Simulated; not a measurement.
# How long does ωB97X-V take for Al2H2SF?

Al2H2SF (SMILES [F][Al]([AlH2])[S-]) has 6 atoms, and is taken here with a charge of −1 and with spin multiplicity 1. A geometry optimisation at the ωB97X-V/def2-SVPD level (114 basis functions) needed 6.0 min, on 1 thread of an Arm Neoverse V1.

Neighbour distances at the start: Al–S 2.10 Å, Al–Al 2.59 Å, Al–F 1.74 Å, Al–H 1.63 to 1.64 Å. Geometry optimisations, computed with an electronic-structure code. Settings: def2-SVPD (114 functions). Each run used 1 thread of an Arm Neoverse V1.
- HF: 74 s; energy −981.78910 hartree
- ωB97X-V: 6.0 min; energy −983.75560 hartree

No cost ratio is given, because of possibly different numbers of steps.

The ωB97X-V run was launched with `dft run input.yaml --threads 1 --pin off --max-ram 2560MiB --backend cpu --events-out ev --progress --plain --runs-dir out`.

Times are wall-clock times, each measured once on a shared host, where other jobs can slow it. The times of the program are those of a development build of December 2026. Unless noted, its times include a search for a lower state from other starts. The results hold for the settings shown, and need not be converged.
